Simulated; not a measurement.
# How long does CCSDT(Q) take for AlHOCl?

AlHOCl has 4 atoms, and is taken here as neutral and with spin multiplicity 2. A run at the CCSDT(Q)/cc-pVDZ level (55 basis functions) took 18 s, on one NVIDIA H100 GPU and 2 threads of an AMD EPYC 7R13 (Zen 3).

Neighbour distances: Al–O 1.59 Å, Al–H 1.56 Å. No bond of normal length joins AlHO and Cl, which come within 2.34 Å. Single points, computed with an electronic-structure code. Settings: cc-pVDZ (55 functions); unrestricted.

| Method | Energy (hartree) | Correlation energy (hartree) | Dipole (D) | Wall time | Hardware | Notes |
| --- | --- | --- | --- | --- | --- | --- |
| BLYP | −778.37875 | – | – | 3.2 s | 1 thread, AMD EPYC 7R13 (Zen 3) |  |
| PBE | −777.97587 | – | – | 2.8 s | 1 thread, AMD EPYC 7R13 (Zen 3) |  |
| r²SCAN | −778.28342 | – | 6.95 | 7.5 s | 1 thread, AMD EPYC 7R13 (Zen 3) | also forces |
| HF | −776.78856 | – | – | 2.3 s | 1 thread, AMD EPYC 7R13 (Zen 3) |  |
| B3LYP | −778.41551 | – | – | 2.1 s | 1 thread, AMD EPYC 7R13 (Zen 3) |  |
| PBE0 | −778.02521 | – | 6.99 | 2.2 s | 1 thread, AMD EPYC 7R13 (Zen 3) | also forces |
| ωB97M-V | −778.31502 | – | 6.94 | 9.0 s | 1 thread, AMD EPYC 7R13 (Zen 3) | also forces |
| B2PLYP | −778.05555 | – | – | 2.9 s | 1 thread, AMD EPYC 7R13 (Zen 3) | 11 frozen orbitals |
| RPA@PBE | −777.36706 | −0.62186 | – | 4.2 s | 1 thread, AMD EPYC 7R13 (Zen 3) | 11 frozen orbitals |
| CCSD(T) | −777.20019 | −0.41163 | – | 29 s | 1 thread, AMD EPYC 7R13 (Zen 3) | 11 frozen orbitals; also forces |
| CCSDT(Q) | −777.20329 | −0.41472 | – | 18 s | 1 × NVIDIA H100 + 2 threads, AMD EPYC 7R13 (Zen 3) | 11 frozen orbitals |

No ratio to PBE is drawn for the higher levels, because of different hardware or settings or searches for a lower state. CCSDT(Q) lies 3.10 millihartree below CCSD(T).

The CCSDT(Q) run was launched with `dft run in.yaml --threads 2 --pin off --events-out ev --progress --plain --max-ram 24576MiB --backend cuda --devices 0, --max-vram 18GiB`.

Times are wall-clock times, each measured once on a host shared with other jobs, which makes it rough. Other jobs may have used the GPU too. The times of the program are those of a development build of December 2026. Unless noted, its times include a search for a lower state from other starts. The results hold for the settings shown, and need not be converged.
